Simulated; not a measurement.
# What PBE and r²SCAN cost for NaIn

The system is a crystal of composition NaIn. A run at the r²SCAN level (2 atoms, 14×14×14 k mesh) finished in 43 s, on 1 thread of an AMD EPYC 7R43 (Zen 3). Every run below took under a minute.

Cell: 2 atoms, space group Pm-3m, edges of 3.798 Å, angles of 90°, 27.39 Å³ per atom. Single points with forces and stress, run with an electronic-structure code. Settings: no spin polarisation. Hardware for each run: 1 thread of an AMD EPYC 7R43 (Zen 3).
- PBE (plane waves to 420 eV with PAW; 4×4×4 mesh): 0.88 s; no gap, pressure 0.0 GPa
- PBEsol (plane waves to 420 eV with PAW; 14×14×14 mesh; also bands on a path, DOS, Bader charges, populations and fields on a grid): 27 s; no gap, pressure −1.3 GPa
- r²SCAN (plane waves to 500 eV with PAW; 14×14×14 mesh; also bands on a path, DOS, Bader charges and populations): 43 s; no gap, pressure −1.0 GPa

No ratio to PBE is drawn for r²SCAN, since the runs differ in settings.

The r²SCAN run was launched with `dft run input.yaml --threads 1 --pin off --max-ram 3072MiB --backend cpu --events-out ev --progress --plain --runs-dir out`.

Each time is the wall time of a single run on a host shared with other jobs, which makes it rough. The times of the program are those of a development build of December 2026. Results belong to these settings; their convergence is not shown here.
